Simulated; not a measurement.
# C3H7O2: results and run times by method

C3H7O2 (SMILES C[OH+]C(C)=O) has 12 atoms, and is taken here with a charge of +1 and with spin multiplicity 1. A run at the r²SCAN-D4/def2-SVP level (105 basis functions) finished in 2.9 s, on 2 threads of an Intel Xeon at 2.5 GHz (Skylake/Cascade Lake). Every run below took under ten seconds.

Neighbour distances: C–O 1.15 to 1.70 Å, C–C 1.44 Å, O–H 0.98 Å, C–H 1.09 Å. Single points, run with an electronic-structure code. Each run used 2 threads of an Intel Xeon at 2.5 GHz (Skylake/Cascade Lake).
- r²SCAN-D4 (def2-SVP, 105 functions; no search from other starts): 2.9 s; energy −268.32743 hartree
- HF (STO-3G, 32 functions): 0.39 s; energy −263.75336 hartree

No cost ratio is given, since the runs differ in settings.

The r²SCAN-D4/def2-SVP run was launched with `dft run input.yaml --threads 2 --pin off --max-ram 4350MiB --events-out events.jsonl --progress --plain --runs-dir runs`.

Times are wall-clock times, each measured once on a shared host, where other jobs can slow it. The program was a development build of December 2026, and later builds may differ in speed. Unless noted, its times include a search for a lower state from other starts. The results hold for the settings shown, and need not be converged.
